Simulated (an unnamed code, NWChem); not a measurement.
Timings for C3H6O3: PBE, CCSD(T) and more

C3H6O3 (SMILES COCC(=O)O) has 12 atoms, and is taken here as neutral and with spin multiplicity 1. A run at the CCSD(T)/def2-TZVPP level (270 basis functions) needed 6.2 min in the unnamed code, on 4 threads of an Arm Neoverse V1.

Neighbour distances: C–O 1.19 to 1.40 Å, C–C 1.51 Å, O–H 0.97 Å, C–H 1.09 to 1.10 Å. Single points, computed with the unnamed code. Each one ran with 4 threads of an Arm Neoverse V1.

Method     Basis                       Energy (hartree)  Correlation energy (hartree)  HOMO–LUMO gap (eV)  Dipole (D)  Wall time  Notes
LDA        def2-TZVPP (270 functions)  −341.04977        –                             5.11                –           1.4 s
revPBE-D4  def2-TZVPP (270 functions)  −343.66294        –                             5.33                –           2.3 s
B97M-V     def2-TZVPP (270 functions)  −343.67530        –                             6.19                –           11 s
r²SCAN-D4  def2-TZVPP (270 functions)  −343.56457        –                             5.89                2.66        6.0 s      also forces
HSE06-D4   def2-TZVPP (270 functions)  −343.35096        –                             7.28                –           3.8 s
LC-ωPBE    def2-TZVPP (270 functions)  −343.53544        –                             13.33               –           2.9 s
PBE0-D4    def2-TZVPP (270 functions)  −343.36808        –                             8.07                –           3.4 s
PBE-QIDH   def2-TZVPP (270 functions)  −343.31118        –                             –                   –           7.5 s      6 frozen orbitals
MP2        def2-QZVPP (522 functions)  −343.13187        −1.28677                      –                   –           33 s       6 frozen orbitals
RPA@PBE    def2-TZVPP (270 functions)  −343.63402        −1.87624                      –                   –           7.5 s      6 frozen orbitals
CCSD(T)    def2-TZVPP (270 functions)  −343.10222        −1.27289                      –                   –           6.2 min    6 frozen orbitals

On like hardware and at like settings, PBE-QIDH/def2-TZVPP took about 5.2 times as long as LDA/def2-TZVPP, RPA@PBE/def2-TZVPP about 5.2 times and CCSD(T)/def2-TZVPP about 260 times. No ratio to LDA/def2-TZVPP is drawn for r²SCAN-D4/def2-TZVPP or MP2/def2-QZVPP, since the runs differ in settings.

Another geometry was used too. Neighbour distances: C–O 1.20 to 1.41 Å, C–C 1.52 Å, O–H 0.97 Å, C–H 1.09 to 1.10 Å. Single points with forces, run with NWChem 7.3.0. Settings: def2-SVP (114 functions).

Method  Energy (hartree)  HOMO–LUMO gap (eV)  Dipole (D)
PBE     −342.95228        –                   1.33
HF      −341.42201        –                   –
PBE0    −342.96396        7.77                1.41

No ratio to PBE is drawn for PBE0, since the runs differ in hardware.

The CCSD(T)/def2-TZVPP run was launched with:
    dft run in.yaml --threads 4 --pin off --events-out ev --progress --plain --max-ram 10444MiB

Times are wall-clock times, each measured once on a shared host, where other jobs can slow it. The times of the unnamed code are those of a development build of December 2026. Unless noted, its times include a search for a lower state from other starts. Results belong to these settings; their convergence is not shown here.
